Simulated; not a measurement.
C2H7NOSn: results and run times by method

C2H7NOSn (SMILES [CH3][SnH2][O]C=N) has 12 atoms, and is taken here as neutral and with spin multiplicity 1. A run at the CCSD(T)/def2-TZVPP level (272 basis functions) needed 9.4 min, on 4 threads of an AMD EPYC.

Neighbour distances include: Sn–O 2.01 Å, Sn–C 2.13 Å, C–O 1.33 Å, C–N 1.27 Å. Single points, run with an electronic-structure code. Settings: core potential. Each one ran with 4 threads of an AMD EPYC.

Method     Basis                       Energy (hartree)  Correlation energy (hartree)  HOMO–LUMO gap (eV)  Dipole (D)  Wall time  Notes
PBE-D4     def2-TZVPP (272 functions)  −424.52783        –                             4.96                3.66        4.7 s      also forces
r²SCAN-D4  def2-TZVPP (272 functions)  −424.74473        –                             5.65                3.75        8.0 s      also forces
B3LYP-D4   def2-TZVPP (272 functions)  −424.87191        –                             6.73                3.77        10 s       also forces
PBE0-D4    def2-TZVPP (272 functions)  −424.54624        –                             7.21                –           6.5 s
ωB97X-V    def2-TZVPP (272 functions)  −424.69344        –                             11.37               –           13 s
B2PLYP     def2-TZVPP (272 functions)  −424.40179        –                             –                   –           13 s       8 frozen orbitals
MP2        def2-QZVPP (520 functions)  −423.93981        −1.37867                      –                   –           2.5 min    8 frozen orbitals
CCSD(T)    def2-TZVPP (272 functions)  −423.72958        −1.18062                      –                   –           9.4 min    8 frozen orbitals

On like hardware and at like settings, r²SCAN-D4/def2-TZVPP took about 1.7 times as long as PBE-D4/def2-TZVPP, and B3LYP-D4/def2-TZVPP about 2.1 times. No ratio to PBE-D4/def2-TZVPP is drawn for the other higher levels, since the runs differ in settings.

The CCSD(T)/def2-TZVPP run was launched with:
    dft run in.yaml --threads 4 --pin off --events-out ev --progress --plain --max-ram 10444MiB

Each time is the wall time of a single run on a host shared with other jobs, which makes it rough. The times of the program are those of a development build of December 2026. Unless noted, its times include a search for a lower state from other starts. The results hold for the settings shown, and need not be converged.
